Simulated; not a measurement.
# C6H3Cl3: results and run times by method

C6H3Cl3 (SMILES C=C1C(=CCl)C(Cl)=C1Cl) has 12 atoms, and is taken here as neutral and with spin multiplicity 3, which need not be its ground state. A run at the PBE0/def2-SVPD level (225 basis functions) finished in 24 s, on 4 threads of an Arm Neoverse V1. Every run below took under a minute.

Neighbour distances: C–Cl 1.70 to 1.74 Å, C–C 1.33 to 1.50 Å, C–H 1.09 Å. Single point, run with an electronic-structure code. Settings: def2-SVPD (225 functions); unrestricted. PBE0 took 24 s on 4 threads of an Arm Neoverse V1. Result: energy −1609.55206 hartree.

Another geometry was used too. Neighbour distances: C–Cl 1.69 to 1.71 Å, C–C 1.32 to 1.49 Å, C–H 1.08 Å. Single point, run with an electronic-structure code. Settings: def2-SVP (153 functions); unrestricted; no search from other starts. r²SCAN-D4 took 6.9 s on 4 threads of an Arm Neoverse V1. Result: energy −1610.02776 hartree.

The PBE0/def2-SVPD run was launched with `dft run input.yaml --threads 4 --pin off --max-ram 7830MiB --events-out events.jsonl --progress --plain --runs-dir runs`.

Each time is the wall time of a single run on a host shared with other jobs, which makes it rough. The times of the program are those of a development build of December 2026. Unless noted, its times include a search for a lower state from other starts. The results hold for the settings shown, and need not be converged.
